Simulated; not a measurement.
# CH2FNaS at 3 levels of theory: results, times and hardware

CH2FNaS (SMILES C=[S+][Na-][F]) has 6 atoms, and is taken here as neutral and with spin multiplicity 1. A run at the CCSD(T)/def2-TZVPP level (164 basis functions) finished in 1.8 min, on 2 threads of an AMD EPYC (Zen 3).

Neighbour distances: Na–S 2.72 Å, C–S 1.62 Å, Na–F 1.94 Å, C–H 1.10 Å. Single points, run with an electronic-structure code. Each one ran with 2 threads of an AMD EPYC (Zen 3).
- PBE0 (def2-TZVPD, 176 functions; also forces): 11 s; energy −699.33475 hartree, HOMO–LUMO gap 4.83 eV, dipole 6.82 D
- CCSD(T) (def2-TZVPP, 164 functions; 8 frozen orbitals): 1.8 min; energy −698.75859 hartree, correlation energy −0.83818 hartree

No cost ratio is given, since the runs differ in settings.

Another geometry was used too. Neighbour distances: Na–S 2.87 Å, C–S 1.61 Å, Na–F 1.75 Å, C–H 1.08 Å. Single point, computed with an electronic-structure code. Settings: def2-SVP (71 functions); no search from other starts. r²SCAN-D4 took 4.2 s on 2 threads of an AMD EPYC (Zen 3). Result: energy −699.21404 hartree.

The CCSD(T)/def2-TZVPP run was launched with `dft run input.yaml --threads 2 --pin off --max-ram 4350MiB --events-out events.jsonl --progress --plain --runs-dir runs`.

Times are wall-clock times, each measured once on a host shared with other jobs, which makes it rough. The times of the program are those of a development build of December 2026. Unless noted, its times include a search for a lower state from other starts. The results hold for the settings shown, and need not be converged.
